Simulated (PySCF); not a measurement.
# Timings for C6H8: OPBE, PBE0 and more

C6H8 (SMILES C=C=CC(=C)C) has 14 atoms, and is taken here as neutral and with spin multiplicity 1. An NMR calculation at the PBE0/pcSseg-1 level (142 basis functions) needed 15 s in PySCF, on 1 thread of an Intel Xeon at 2.6 GHz. Every run below took under a minute.

Neighbour distances: C–C 1.29 to 1.50 Å, C–H 1.08 to 1.09 Å. NMR calculations, computed with PySCF 2.14.0 (with in-house routines). Settings: pcSseg-1 (142 functions); density fitting. Each one ran with 1 thread of an Intel Xeon at 2.6 GHz.
- OPBE: 24 s; mean C shielding 77.1 ppm, mean H shielding 27.57 ppm, HOMO–LUMO gap 4.16 eV
- BHandHLYP: 14 s; mean C shielding 68.8 ppm, mean H shielding 27.85 ppm, HOMO–LUMO gap 8.00 eV
- PBE0 (also field gradients): 15 s; mean C shielding 70.5 ppm, mean H shielding 27.63 ppm, HOMO–LUMO gap 6.06 eV

On like hardware and at like settings, BHandHLYP took about 0.59 times as long as OPBE. A ratio under one can come from fewer iterations or a quieter host. No ratio to OPBE is drawn for PBE0, since the runs differ in settings.

Each time is the wall time of a single run on a shared host, where other jobs can slow it. Results belong to these settings; their convergence is not shown here.
